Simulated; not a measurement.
# How long does RPA@PBE take for Nb2S2?

Nb2S2 has 4 atoms, and is taken here with a charge of +1 and with spin multiplicity 4, which need not be its ground state. A run at the RPA@PBE/def2-TZVP level (154 basis functions) finished in 3.8 s, on 4 threads of an Intel Xeon 6975P-C (Granite Rapids), building on an earlier run. Every run below took under a minute.

Neighbour distances: Nb–Nb 2.47 Å, Nb–S 2.34 Å. Single points, run with an electronic-structure code. Settings: def2-TZVP (154 functions); unrestricted; no search from other starts; core potential; started from an earlier run. Hardware for each run: 4 threads of an Intel Xeon 6975P-C (Granite Rapids).

| Method | Energy (hartree) | Correlation energy (hartree) | Wall time | Notes |
| --- | --- | --- | --- | --- |
| PBE-D4 | −909.91287 | – | 2.2 s |  |
| B97M-V | −909.98668 | – | 8.0 s |  |
| r²SCAN-D4 | −910.19409 | – | 5.5 s |  |
| HF | −907.65500 | – | 6.5 s |  |
| B3LYP-D4 | −910.24408 | – | 7.0 s |  |
| PBE0-D4 | −909.88019 | – | 7.0 s |  |
| ωB97X-V | −909.92913 | – | 29 s |  |
| MP2 | −908.66390 | −1.00889 | 4.3 s | 10 frozen orbitals |
| RPA@PBE | −909.12724 | −1.59938 | 3.8 s | 10 frozen orbitals |

No ratio to PBE-D4 is drawn for the higher levels, because of a start from an earlier run. ⟨S²⟩ of the unrestricted determinant reaches 4.30, against 3.75 for a pure spin state.

The RPA@PBE run was launched with `dft run in.yaml --threads 4 --pin off --events-out ev --progress --plain --max-ram 3916MiB`.

Each time is the wall time of a single run on a host shared with other jobs, which makes it rough. The program was a development build of December 2026, and later builds may differ in speed. The results hold for the settings shown, and need not be converged.
